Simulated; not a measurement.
# CH2MgNNa at 2 levels of theory: results, times and hardware

CH2MgNNa (SMILES [Na][C]#[N+][MgH2-]) has 6 atoms, and is taken here as neutral and with spin multiplicity 3, which need not be its ground state. A run at the PBE0/def2-TZVPD level (162 basis functions) finished in 34 s, on 1 thread of an Arm Neoverse V2. Every run below took under a minute.

Neighbour distances: Mg–N 2.15 Å, Na–C 2.28 Å, C–N 1.16 Å, Mg–H 1.74 Å. Single point, computed with an electronic-structure code. Settings: def2-TZVPD (162 functions); unrestricted. PBE0 took 34 s on 1 thread of an Arm Neoverse V2. Result: energy −455.99302 hartree.

Another geometry was used too. Neighbour distances: Mg–N 2.20 Å, Na–C 2.21 Å, C–N 1.15 Å, Mg–H 1.65 Å. Single point, run with an electronic-structure code. Settings: def2-SVP (71 functions); unrestricted; no search from other starts. r²SCAN-D4 took 6.3 s on 1 thread of an Arm Neoverse V2. Result: energy −455.95988 hartree.

The PBE0/def2-TZVPD run was launched with `dft run input.yaml --threads 1 --pin off --max-ram 2610MiB --events-out events.jsonl --progress --plain --runs-dir runs`.

Times are wall-clock times, each measured once on a host shared with other jobs, which makes it rough. The program was a development build of December 2026, and later builds may differ in speed. Unless noted, its times include a search for a lower state from other starts. Results belong to these settings; their convergence is not shown here.
